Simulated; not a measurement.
What HF and r²SCAN cost for CH3BBrFSi

CH3BBrFSi (SMILES F[SiH]=CBBr) has 8 atoms, and is taken here as neutral and with spin multiplicity 1. A run at the r²SCAN-D4/def2-SVP level (107 basis functions) took 2.1 s, on 2 threads of an Arm Neoverse V1.

Neighbour distances include: B–Br 1.91 Å, Si–F 1.61 Å, Si–C 1.78 Å, B–C 1.50 Å. Single points, run with an electronic-structure code. Hardware for each run: 2 threads of an Arm Neoverse V1.

Method     Basis                     Energy (hartree)  Wall time  Notes
r²SCAN-D4  def2-SVP (107 functions)  −3027.65041       2.1 s      no search from other starts
HF         STO-3G (45 functions)     −2991.81489       0.22 s

No ratio is drawn from the two times, since the runs differ in settings.

The r²SCAN-D4/def2-SVP run was launched with:
    dft run input.yaml --threads 2 --pin off --max-ram 4350MiB --events-out events.jsonl --progress --plain --runs-dir runs

Each time is the wall time of a single run on a shared host, where other jobs can slow it. The program was a development build of December 2026, and later builds may differ in speed. Unless noted, its times include a search for a lower state from other starts. The results hold for the settings shown, and need not be converged.
